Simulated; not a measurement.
What HF and r²SCAN cost for BNS

BNS (SMILES B#[N+][S-]) has 3 atoms, and is taken here as neutral and with spin multiplicity 1. A run at the r²SCAN-D4/def2-SVP level (46 basis functions) took 2.0 s, on 1 thread of an Arm Neoverse V1.

Neighbour distances: N–S 1.59 Å, B–N 1.26 Å. Single points, run with an electronic-structure code. Each run used 1 thread of an Arm Neoverse V1.

Method     Basis                    Energy (hartree)  Wall time  Notes
r²SCAN-D4  def2-SVP (46 functions)  −477.36676        2.0 s      no search from other starts
HF         STO-3G (19 functions)    −471.06409        0.12 s

No cost ratio is given, since the runs differ in settings.

The r²SCAN-D4/def2-SVP run was launched with:
    dft run input.yaml --threads 1 --pin off --max-ram 2610MiB --events-out events.jsonl --progress --plain --runs-dir runs

Times are wall-clock times, each measured once on a shared host, where other jobs can slow it. The times of the program are those of a development build of December 2026. Unless noted, its times include a search for a lower state from other starts. The results hold for the settings shown, and need not be converged.
